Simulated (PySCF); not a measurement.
# What PBE and PBE0 cost for C7H14Si

C7H14Si (SMILES CC(C)[SiH]1CC=CC1) has 22 atoms, and is taken here as neutral and with spin multiplicity 1. An NMR calculation at the PBE0/pcSseg-1 level (213 basis functions) needed 90 s in PySCF, on 1 thread of an Arm Neoverse N1.

Neighbour distances: Si–C 1.89 to 1.90 Å, C–C 1.34 to 1.53 Å, Si–H 1.50 Å, C–H 1.10 to 1.11 Å. NMR calculations, run with PySCF 2.14.0 (with in-house routines). Settings: pcSseg-1 (213 functions); density fitting. Each one ran with 1 thread of an Arm Neoverse N1.

| Method | Mean C shielding (ppm) | Mean H shielding (ppm) | HOMO–LUMO gap (eV) | Wall time | Notes |
| --- | --- | --- | --- | --- | --- |
| PBE | 126.3 | 29.04 | 5.40 | 89 s |  |
| PBE0 | 131.5 | 29.18 | 7.56 | 90 s | also field gradients and fields on a grid |

No cost ratio is given, since the runs differ in settings.

Each time is the wall time of a single run on a shared host, where other jobs can slow it. Results belong to these settings; their convergence is not shown here.
